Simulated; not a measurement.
# Timings for C6H3ClSe: r²SCAN, CCSD(T) and more

C6H3ClSe (SMILES C#Cc1cc(Cl)c[se]1) has 11 atoms, and is taken here as neutral and with spin multiplicity 1. A run at the CCSD(T)/def2-SVP level (149 basis functions) took 2.1 min, on 2 threads of an Intel Xeon at 2.5 GHz (Skylake/Cascade Lake).

Neighbour distances: C–Se 1.87 to 1.90 Å, C–Cl 1.74 Å, C–C 1.23 to 1.43 Å, C–H 1.08 to 1.10 Å. Single points, computed with an electronic-structure code. Each one ran with 2 threads of an Intel Xeon at 2.5 GHz (Skylake/Cascade Lake).
- MP2 (def2-TZVPP, 318 functions; 20 frozen orbitals): 60 s; energy −3089.68286 hartree, correlation energy −1.39432 hartree
- CCSD(T) (def2-SVP, 149 functions; 20 frozen orbitals): 2.1 min; energy −3088.80036 hartree, correlation energy −1.22337 hartree

No cost ratio is given, since the runs differ in settings.

Another geometry was used too. Neighbour distances: C–Se 1.85 to 1.88 Å, C–Cl 1.72 Å, C–C 1.20 to 1.41 Å, C–H 1.05 to 1.08 Å. Single point, computed with an electronic-structure code. Settings: def2-SVP (149 functions); no search from other starts. r²SCAN-D4 took 6.9 s on 2 threads of an Intel Xeon at 2.5 GHz (Skylake/Cascade Lake). Result: energy −3091.33521 hartree, HOMO–LUMO gap 3.61 eV.

The CCSD(T)/def2-SVP run was launched with `dft run input.yaml --threads 2 --pin off --max-ram 5220MiB --events-out events.jsonl --progress --plain --runs-dir runs`.

Each time is the wall time of a single run on a shared host, where other jobs can slow it. The program was a development build of December 2026, and later builds may differ in speed. Unless noted, its times include a search for a lower state from other starts. The results hold for the settings shown, and need not be converged.
